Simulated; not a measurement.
# C2H8AlNSi: results and run times by method

C2H8AlNSi has 13 atoms, and is taken here as neutral and with spin multiplicity 1. A run at the CCSD(T)/def2-TZVPP level (289 basis functions) took 57 s, on 4 threads of an AMD EPYC 9R45 (Zen 5).

Neighbour distances include: Al–Si 2.49 Å, Si–N 1.83 Å, Al–C 2.20 Å, C–N 1.32 Å. Single points, run with an electronic-structure code. Hardware for each run: 4 threads of an AMD EPYC 9R45 (Zen 5).

| Method | Basis | Energy (hartree) | Correlation energy (hartree) | HOMO–LUMO gap (eV) | Dipole (D) | Wall time | Notes |
| --- | --- | --- | --- | --- | --- | --- | --- |
| PBE-D4 | def2-TZVPP (289 functions) | −667.30575 | – | 3.47 | 3.97 | 1.2 s | also forces |
| r²SCAN-D4 | def2-TZVPP (289 functions) | −667.63128 | – | 3.84 | 4.10 | 2.0 s | also forces |
| PBE0-D4 | def2-TZVPP (289 functions) | −667.37176 | – | 5.41 | – | 1.5 s |  |
| ωB97M-V | def2-TZVPP (289 functions) | −667.65227 | – | 9.42 | 4.07 | 4.8 s | also forces |
| ωB97X-V | def2-TZVPP (289 functions) | −667.63611 | – | 9.78 | – | 3.5 s |  |
| B2PLYP | def2-TZVPP (289 functions) | −667.40063 | – | – | – | 2.9 s | 13 frozen orbitals |
| MP2 | def2-QZVPP (551 functions) | −666.57552 | −0.80057 | – | – | 11 s | 13 frozen orbitals |
| CCSD(T) | def2-TZVPP (289 functions) | −666.59223 | −0.83936 | – | – | 57 s | 13 frozen orbitals |

With matching settings and hardware, r²SCAN-D4/def2-TZVPP took about 1.6 times as long as PBE-D4/def2-TZVPP, and ωB97M-V/def2-TZVPP about 3.8 times. No ratio to PBE-D4/def2-TZVPP is drawn for the other higher levels, since the runs differ in settings.

The CCSD(T)/def2-TZVPP run was launched with `dft run in.yaml --threads 4 --pin off --events-out ev --progress --plain --max-ram 10444MiB`.

Times are wall-clock times, each measured once on a host shared with other jobs, which makes it rough. The program was a development build of December 2026, and later builds may differ in speed. Unless noted, its times include a search for a lower state from other starts. The results hold for the settings shown, and need not be converged.
